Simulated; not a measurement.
# Hf7BO15: results and run times by method

The system is a supercell of composition Hf7BO15 with a charge of −1 per cell. A run at the HSE06 level (23 atoms, 1×1×1 shifted k mesh) took 13 s, on one NVIDIA H100 GPU and 2 threads of an AMD EPYC 7R13 (Zen 3), building on an earlier run. Every run below took under a minute.

Cell: 23 atoms, edges of 7.471, 6.784 and 7.336 Å, angles of 63.8°, 65.7° and 61.7°, 12.35 Å³ per atom. Single points with forces, computed with an electronic-structure code. Settings: a 1×1×1 shifted k mesh; no spin polarisation. Each run used one NVIDIA H100 GPU and 2 threads of an AMD EPYC 7R13 (Zen 3).

| Method | Basis | Gap (eV) | Largest force (eV/Å) | Wall time | Notes |
| --- | --- | --- | --- | --- | --- |
| PBE | PAW (an earlier set), 550 eV | 2.63 | 0.010 | 1.9 s |  |
| r²SCAN | PAW (an earlier set), 500 eV | 2.97 | 0.218 | 2.0 s |  |
| HSE06 | PAW (an earlier set), 420 eV | 3.84 | 0.393 | 13 s | started from an earlier run; also populations and analysis of states |

No ratio to PBE is drawn for r²SCAN or HSE06, since the runs differ in settings.

Each time is the wall time of a single run on a shared host, where other jobs can slow it. Other jobs may have used the GPU too. The times of the program are those of a development build of December 2026. Gaps lie between the cell's highest filled and lowest empty level on the k mesh. The 1×1×1 mesh is coarse, and a denser one would cost more. Results belong to these settings; their convergence is not shown here.
